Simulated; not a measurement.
# How long does RPA@PBE take for Zn3S3?

Zn3S3 has 6 atoms, and is taken here with a charge of −1 and with spin multiplicity 2. A run at the RPA@PBE/def2-TZVPD level (291 basis functions) took 22 s, on 4 threads of an Intel Xeon Platinum 8488C (Sapphire Rapids), building on an earlier run. Every run below took under a minute.

Neighbour distances: Zn–Zn 2.94 to 2.97 Å, Zn–S 2.19 to 2.44 Å, S–S 2.19 Å. Single points, run with an electronic-structure code. Settings: unrestricted; no search from other starts. Each run used 4 threads of an Intel Xeon Platinum 8488C (Sapphire Rapids).

| Method | Basis | Energy (hartree) | Correlation energy (hartree) | Wall time | Notes |
| --- | --- | --- | --- | --- | --- |
| PBE-D4 | def2-TZVPD (291 functions) | −6531.70642 | – | 12 s | started from an earlier run; also forces |
| r²SCAN-D4 | def2-TZVPD (291 functions) | −6532.87405 | – | 26 s | started from an earlier run |
| HF | STO-3G (81 functions) | −6451.79171 | – | 17 s |  |
| B3LYP-D4 | def2-TZVPD (291 functions) | −6533.21016 | – | 22 s | started from an earlier run |
| PBE0-D4 | def2-TZVPD (291 functions) | −6531.84021 | – | 22 s | started from an earlier run |
| r²SCANh-D4 | def2-TZVPD (291 functions) | −6532.81890 | – | 35 s | started from an earlier run |
| MP2 | def2-TZVPD (291 functions) | −6527.95978 | −1.76988 | 34 s | 42 frozen orbitals; started from an earlier run |
| RPA@PBE | def2-TZVPD (291 functions) | −6528.45378 | −2.43417 | 22 s | 42 frozen orbitals; started from an earlier run |

No ratio to PBE-D4/def2-TZVPD is drawn for the higher levels, since the runs differ in settings. The highest filled level lies above zero in at least one run, where the extra charge is then held only by the finite basis. ⟨S²⟩ of the unrestricted determinant reaches 4.94, against 0.75 for a pure spin state.

The RPA@PBE/def2-TZVPD run was launched with `dft run in.yaml --threads 4 --pin off --events-out ev --progress --plain --max-ram 4787MiB`.

Each time is the wall time of a single run on a shared host, where other jobs can slow it. The times of the program are those of a development build of December 2026. The results hold for the settings shown, and need not be converged.
